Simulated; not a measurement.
# What r²SCAN and CCSD(T) cost for C5H5FO

C5H5FO (SMILES C=CC(F)=CC=O) has 12 atoms, and is taken here as neutral and with spin multiplicity 1. A run at the CCSD(T)/def2-SVP level (123 basis functions) took 11 s, on 2 threads of an Intel Xeon 6975P-C (Granite Rapids). Every run below took under a minute.

Neighbour distances: C–F 1.33 Å, C–O 1.21 Å, C–C 1.34 to 1.46 Å, C–H 1.09 to 1.12 Å. Single points, computed with an electronic-structure code. Each one ran with 2 threads of an Intel Xeon 6975P-C (Granite Rapids).
- MP2 (def2-TZVPP, 287 functions; 7 frozen orbitals): 7.5 s; energy −367.91054 hartree, correlation energy −1.25878 hartree
- CCSD(T) (def2-SVP, 123 functions; 7 frozen orbitals): 11 s; energy −367.31185 hartree, correlation energy −1.09112 hartree

No ratio is drawn from the two times, since the runs differ in settings.

Another geometry was used too. Neighbour distances: C–F 1.35 Å, C–O 1.21 Å, C–C 1.33 to 1.45 Å, C–H 1.08 to 1.11 Å. Single point, computed with an electronic-structure code. Settings: def2-SVP (123 functions); no search from other starts. r²SCAN-D4 took 1.2 s on 2 threads of an Intel Xeon 6975P-C (Granite Rapids). Result: energy −368.08163 hartree, HOMO–LUMO gap 2.98 eV.

The CCSD(T)/def2-SVP run was launched with `dft run input.yaml --threads 2 --pin off --max-ram 5220MiB --events-out events.jsonl --progress --plain --runs-dir runs`.

Times are wall-clock times, each measured once on a host shared with other jobs, which makes it rough. The program was a development build of December 2026, and later builds may differ in speed. Unless noted, its times include a search for a lower state from other starts. Results belong to these settings; their convergence is not shown here.
